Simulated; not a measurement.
# C5H11CoP2 at 8 levels of theory: results, times and hardware

C5H11CoP2 has 19 atoms, and is taken here as neutral and with spin multiplicity 1. A run at the CCSD(T)/def2-SVP level (192 basis functions) took 3.9 min, on 4 threads of an Arm Neoverse V1, building on an earlier run. Every run below took under five minutes.

Neighbour distances include: Co–P 2.09 Å, Co–C 2.04 to 2.10 Å, C–C 1.41 to 1.44 Å, P–H 1.43 Å. Single points, run with an electronic-structure code. Hardware for each run: 4 threads of an Arm Neoverse V1.

| Method | Basis | Energy (hartree) | Correlation energy (hartree) | HOMO–LUMO gap (eV) | Dipole (D) | Wall time | Notes |
| --- | --- | --- | --- | --- | --- | --- | --- |
| PBE-D4 | def2-TZVP (340 functions) | −2261.98457 | – | 1.75 | – | 8.0 s | no search from other starts; started from an earlier run |
| r²SCAN-D4 | def2-TZVP (340 functions) | −2262.58629 | – | 2.08 | – | 16 s | no search from other starts; started from an earlier run |
| HF | aug-cc-pVDZ (327 functions) | −2258.43828 | – | – | 2.98 | 1.7 min | also forces |
| HSE06-D4 | def2-TZVP (340 functions) | −2261.98356 | – | 3.52 | – | 17 s | no search from other starts; started from an earlier run |
| PBE0-D4 | def2-TZVP (340 functions) | −2262.01671 | – | 4.30 | – | 18 s | no search from other starts; started from an earlier run |
| MP2 | def2-TZVP (340 functions) | −2260.43257 | −1.94682 | – | – | 32 s | 20 frozen orbitals; no search from other starts; started from an earlier run |
| RPA@PBE | def2-TZVP (340 functions) | −2261.19839 | −2.90770 | – | – | 25 s | 20 frozen orbitals; no search from other starts; started from an earlier run |
| CCSD(T) | def2-SVP (192 functions) | −2259.45882 | −1.60627 | – | – | 3.9 min | 20 frozen orbitals; no search from other starts; started from an earlier run |

No ratio to PBE-D4/def2-TZVP is drawn for the higher levels, because of different settings or a start from an earlier run. The T1 diagnostic reaches 0.050, so coupled cluster is less dependable here than usual.

The CCSD(T)/def2-SVP run was launched with `dft run in.yaml --threads 4 --pin off --events-out ev --progress --plain --max-ram 4787MiB`.

Times are wall-clock times, each measured once on a shared host, where other jobs can slow it. The times of the program are those of a development build of December 2026. Unless noted, its times include a search for a lower state from other starts. The results hold for the settings shown, and need not be converged.
